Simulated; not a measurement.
# What HF and r²SCAN cost for AlSi2HF3

AlSi2HF3 (SMILES [F][Al]([F])[Si](F)=[SiH+]) has 7 atoms, and is taken here with a charge of +1 and with spin multiplicity 1. A run at the r²SCAN-D4/def2-SVP level (101 basis functions) finished in 1.0 s, on 2 threads of an Intel Xeon 6975P-C (Granite Rapids).

Neighbour distances include: Si–Si 2.35 Å, Al–Si 2.47 Å, Si–F 1.61 Å, Al–F 1.63 to 1.64 Å. Single points, run with an electronic-structure code. Each one ran with 2 threads of an Intel Xeon 6975P-C (Granite Rapids).

| Method | Basis | Energy (hartree) | HOMO–LUMO gap (eV) | Wall time | Notes |
| --- | --- | --- | --- | --- | --- |
| r²SCAN-D4 | def2-SVP (101 functions) | −1120.66178 | 1.91 | 1.0 s | no search from other starts |
| HF | STO-3G (43 functions) | −1104.79497 | – | 0.22 s |  |

No cost ratio is given, since the runs differ in settings.

The r²SCAN-D4/def2-SVP run was launched with `dft run input.yaml --threads 2 --pin off --max-ram 4350MiB --events-out events.jsonl --progress --plain --runs-dir runs`.

Each time is the wall time of a single run on a host shared with other jobs, which makes it rough. The program was a development build of December 2026, and later builds may differ in speed. Unless noted, its times include a search for a lower state from other starts. Results belong to these settings; their convergence is not shown here.
